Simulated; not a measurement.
# What PBE and CCSD(T) cost for C2H6O3

C2H6O3 has 11 atoms, and is taken here as neutral and with spin multiplicity 1. A run at the CCSD(T)/def2-TZVPP level (239 basis functions) finished in 2.2 min, on 4 threads of a virtual AMD Turin. Every run below took under five minutes.

Neighbour distances: C–O 1.26 to 1.42 Å, O–H 1.13 Å, C–H 1.09 to 1.10 Å. No bond of normal length joins CH5O and CHO2, which come within 1.32 Å. The geometry comes from a search for a transition state. Single points, run with an electronic-structure code. Each run used 4 threads of a virtual AMD Turin.

| Method | Basis | Energy (hartree) | Correlation energy (hartree) | HOMO–LUMO gap (eV) | Wall time | Notes |
| --- | --- | --- | --- | --- | --- | --- |
| BLYP-D4 | def2-TZVPP (239 functions) | −305.56383 | – | – | 1.6 s |  |
| PBE-D4 | def2-TZVPP (239 functions) | −305.29062 | – | – | 1.7 s |  |
| B97M-V | def2-TZVPP (239 functions) | −305.54194 | – | – | 4.1 s |  |
| r²SCAN-D4 | def2-TZVPP (239 functions) | −305.46525 | – | – | 2.3 s |  |
| HF | STO-3G (31 functions) | −299.75413 | – | – | 0.25 s |  |
| B3LYP-D4 | def2-TZVPP (239 functions) | −305.63426 | – | – | 2.3 s |  |
| PBE0-D4 | def2-TZVPP (239 functions) | −305.28772 | – | 8.52 | 2.5 s |  |
| ωB97M-V | def2-TZVPP (239 functions) | −305.50597 | – | – | 4.9 s |  |
| PBE-QIDH | def2-TZVPP (239 functions) | −305.23733 | – | – | 5.0 s | 5 frozen orbitals |
| MP2 | def2-QZVPP (465 functions) | −305.09388 | −1.16325 | – | 26 s | 5 frozen orbitals |
| RPA@PBE | def2-TZVPP (239 functions) | −305.53711 | −1.68656 | – | 4.0 s | 5 frozen orbitals |
| CCSD(T) | def2-TZVPP (239 functions) | −305.06148 | −1.14458 | – | 2.2 min | 5 frozen orbitals |

With matching settings and hardware, PBE-QIDH/def2-TZVPP took about 3.0 times as long as PBE-D4/def2-TZVPP, RPA@PBE/def2-TZVPP about 2.4 times and CCSD(T)/def2-TZVPP about 78 times. No ratio to PBE-D4/def2-TZVPP is drawn for MP2/def2-QZVPP, since the runs differ in settings.

The CCSD(T)/def2-TZVPP run was launched with `dft run in.yaml --threads 4 --pin off --events-out ev --progress --plain --max-ram 9574MiB`.

Times are wall-clock times, each measured once on a host shared with other jobs, which makes it rough. The times of the program are those of a development build of December 2026. Unless noted, its times include a search for a lower state from other starts. Results belong to these settings; their convergence is not shown here.
